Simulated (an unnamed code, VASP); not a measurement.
# Timings for MnAu: PBE, B3LYP and more

The system is a crystal of composition MnAu. A relaxation of cell and atoms at the B3LYP level (2 atoms, 4×4×4 k mesh) took 52 s in the unnamed code, on one NVIDIA H100 GPU and 2 threads of an AMD EPYC 7R13 (Zen 3).

Starting cell: 2 atoms, space group Pm-3m, edges of 3.208 Å, angles of 90°, 16.50 Å³ per atom. Relaxations of cell and atoms, run with the unnamed code. Settings: spin-polarised.

| Method | Basis | k mesh | Relaxed volume (Å³/atom) | Gap (eV) | Net moment (μB) | Wall time | Hardware | Notes |
| --- | --- | --- | --- | --- | --- | --- | --- | --- |
| PBE | PAW, 420 eV | 8×8×8 | 16.59 | none | 4.07 | 17 s | 2 threads, Intel Xeon at 2.5 GHz (Skylake/Cascade Lake) | also fields on a grid |
| r²SCAN | PAW, 500 eV | 8×8×8 | 16.58 | none | 4.30 | 16 s | 2 threads, Intel Xeon at 2.7 GHz |  |
| HF | PAW, 420 eV | 4×4×4 | 20.50 | none | 4.72 | 1.8 min | 1 × NVIDIA H100 + 2 threads, AMD EPYC 7R13 (Zen 3) |  |
| B3LYP | PAW, 420 eV | 4×4×4 | 17.78 | none | 4.53 | 52 s | 1 × NVIDIA H100 + 2 threads, AMD EPYC 7R13 (Zen 3) | also fields on a grid |
| HSE06 | PAW, 420 eV | 4×4×4 | 17.00 | none | 4.53 | 54 s | 1 × NVIDIA H100 + 2 threads, AMD EPYC 7R13 (Zen 3) |  |
| PBE0 | PAW, 420 eV | 4×4×4 | 17.01 | none | 4.53 | 49 s | 1 × NVIDIA H100 + 2 threads, AMD EPYC 7R13 (Zen 3) | also fields on a grid |

No ratio to PBE is drawn for the higher levels, since the runs differ in hardware and settings.

The cell is the same as at the start above. Single points with populations, computed with VASP 6.6.1. Settings: spin-polarised.

| Method | Basis | k mesh | Gap (eV) | Pressure (GPa) | Net moment (μB) | Hardware | Notes |
| --- | --- | --- | --- | --- | --- | --- | --- |
| PBE | PAW (Au, Mn_pv), 520 eV | 4×4×4 | none | 1.2 | 4.34 | 1 MPI rank, Intel Xeon Platinum 8559C (Emerald Rapids) |  |
| r²SCAN | PAW (Au, Mn_pv), 520 eV | 7×7×7 | none | 0.3 | 4.34 | 1 MPI rank, Intel Xeon Platinum 8259CL (Cascade Lake) |  |
| r²SCANh | PAW (Au, Mn_pv), 440 eV | 4×4×4 | none | 1.4 | 4.53 | 1 MPI rank, Intel Xeon Platinum 8259CL (Cascade Lake) | also fields on a grid |

Each step of the r²SCANh run was launched with `mpirun -np 1 vasp_std > vasp.out`.

Each time is the wall time of a single run on a host shared with other jobs, which makes it rough. Other jobs may have used the GPU too. The unnamed code was a development build of December 2026, and later builds may differ in speed. With spin, its times can include a search for a lower state. The 4×4×4 mesh is coarse, and a denser one would cost more. Some runs may not have reached the lowest state. The results hold for the settings shown, and need not be converged.
